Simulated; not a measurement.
How long does CCSD(T) take for C3H6SSe?

C3H6SSe (SMILES CC(S)=C[SeH]) has 11 atoms, and is taken here as neutral and with spin multiplicity 1. A run at the CCSD(T)/def2-TZVPP level (267 basis functions) needed 1.7 min, on 4 threads of an AMD EPYC 9R45 (Zen 5). Every run below took under five minutes.

Neighbour distances include: C–Se 1.90 Å, C–S 1.77 Å, C–C 1.33 to 1.49 Å, Se–H 1.47 Å. Single points, computed with an electronic-structure code. Each one ran with 4 threads of an AMD EPYC 9R45 (Zen 5).

Method     Basis                       Energy (hartree)  Correlation energy (hartree)  HOMO–LUMO gap (eV)  Dipole (D)  Wall time  Notes
PBE-D4     def2-TZVPP (267 functions)  −2917.02583       –                             3.73                1.53        1.4 s      also forces
r²SCAN-D4  def2-TZVPP (267 functions)  −2917.59838       –                             4.11                1.64        2.3 s      also forces
B3LYP-D4   def2-TZVPP (267 functions)  −2917.78121       –                             5.24                1.53        2.8 s      also forces
PBE0-D4    def2-TZVPP (267 functions)  −2917.14776       –                             5.67                –           1.7 s
ωB97X-V    def2-TZVPP (267 functions)  −2917.38989       –                             9.98                –           3.8 s
B2PLYP     def2-TZVPP (267 functions)  −2917.08921       –                             –                   –           3.3 s      17 frozen orbitals
MP2        def2-QZVPP (510 functions)  −2915.86476       −1.30486                      –                   –           18 s       17 frozen orbitals
CCSD(T)    def2-TZVPP (267 functions)  −2915.53953       −1.04365                      –                   –           1.7 min    17 frozen orbitals

On like hardware and at like settings, r²SCAN-D4/def2-TZVPP took about 1.6 times as long as PBE-D4/def2-TZVPP, and B3LYP-D4/def2-TZVPP about 2.0 times. No ratio to PBE-D4/def2-TZVPP is drawn for the other higher levels, since the runs differ in settings.

The CCSD(T)/def2-TZVPP run was launched with:
    dft run in.yaml --threads 4 --pin off --events-out ev --progress --plain --max-ram 10444MiB

Times are wall-clock times, each measured once on a shared host, where other jobs can slow it. The program was a development build of December 2026, and later builds may differ in speed. Unless noted, its times include a search for a lower state from other starts. The results hold for the settings shown, and need not be converged.
